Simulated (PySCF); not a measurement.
# What CAM-B3LYP and PBE0 cost for C8H10

C8H10 (SMILES C=CC#CC1CCC1) has 18 atoms, and is taken here as neutral and with spin multiplicity 1. An NMR calculation at the PBE0/pcSseg-1 level (186 basis functions) took 2.8 min in PySCF, on 1 thread of an Intel Xeon at 2.5 GHz.

Neighbour distances: C–C 1.20 to 1.55 Å, C–H 1.08 to 1.09 Å. NMR calculations with field gradients, computed with PySCF 2.14.0 (with in-house routines). Settings: density fitting. Each one ran with 1 thread of an Intel Xeon at 2.5 GHz.
- CAM-B3LYP (3-21G, 92 functions; continuum solvent, methanol): 48 s; mean C shielding 147.0 ppm, mean H shielding 29.62 ppm, HOMO–LUMO gap 8.75 eV
- PBE0 (pcSseg-1, 186 functions): 2.8 min; mean C shielding 117.1 ppm, mean H shielding 28.31 ppm, HOMO–LUMO gap 6.05 eV

No ratio is drawn from the two times, since the runs differ in settings. A busy host probably lengthened the run of PBE0/pcSseg-1.

Times are wall-clock times, each measured once on a host shared with other jobs, which makes it rough. The results hold for the settings shown, and need not be converged.
